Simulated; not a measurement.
# C2H5FSn: results and run times by method

C2H5FSn (SMILES C=[CH][SnH2][F]) has 9 atoms, and is taken here as neutral and with spin multiplicity 1. A run at the CCSD(T)/def2-TZVPP level (213 basis functions) needed 26 s, on 4 threads of an AMD EPYC 9R45 (Zen 5).

Neighbour distances include: Sn–F 1.93 Å, Sn–C 2.11 Å, C–C 1.33 Å, Sn–H 1.70 to 1.71 Å. Single points, computed with an electronic-structure code. Settings: core potential. Hardware for each run: 4 threads of an AMD EPYC 9R45 (Zen 5).

| Method | Basis | Energy (hartree) | Correlation energy (hartree) | HOMO–LUMO gap (eV) | Dipole (D) | Wall time | Notes |
| --- | --- | --- | --- | --- | --- | --- | --- |
| BLYP-D4 | def2-TZVPP (213 functions) | −393.33440 | – | 5.30 | – | 0.60 s |  |
| revPBE-D4 | def2-TZVPP (213 functions) | −393.42791 | – | 5.37 | – | 0.50 s |  |
| B97M-V | def2-TZVPP (213 functions) | −393.39452 | – | 5.77 | – | 1.8 s |  |
| r²SCAN-D4 | def2-TZVPP (213 functions) | −393.41307 | – | 5.80 | 3.07 | 1.1 s | also forces |
| CAM-B3LYP-D4 | def2-TZVPP (213 functions) | −393.34445 | – | 9.78 | – | 0.90 s |  |
| HSE06-D4 | def2-TZVPP (213 functions) | −393.22484 | – | 6.65 | – | 0.85 s |  |
| PBE0-D4 | def2-TZVPP (213 functions) | −393.23598 | – | 7.43 | – | 0.75 s |  |
| PBE-QIDH | def2-TZVPP (213 functions) | −393.01177 | – | – | – | 1.4 s | 7 frozen orbitals |
| MP2 | def2-QZVPP (403 functions) | −392.67411 | −1.16358 | – | – | 4.3 s | 7 frozen orbitals |
| RPA@PBE | def2-TZVPP (213 functions) | −392.84450 | −1.40210 | – | – | 1.4 s | 7 frozen orbitals |
| CCSD(T) | def2-TZVPP (213 functions) | −392.45881 | −0.95928 | – | – | 26 s | 7 frozen orbitals |

At the same numerical settings on the same kind of machine, PBE-QIDH/def2-TZVPP took about 0.81 times as long as B97M-V/def2-TZVPP, RPA@PBE/def2-TZVPP about 0.81 times and CCSD(T)/def2-TZVPP about 14 times. A ratio under one can come from fewer iterations or a quieter host. No ratio to B97M-V/def2-TZVPP is drawn for the other higher levels, because of different settings or a very short run.

The CCSD(T)/def2-TZVPP run was launched with `dft run in.yaml --threads 4 --pin off --events-out ev --progress --plain --max-ram 10444MiB`.

Each time is the wall time of a single run on a shared host, where other jobs can slow it. The times of the program are those of a development build of December 2026. Unless noted, its times include a search for a lower state from other starts. The results hold for the settings shown, and need not be converged.
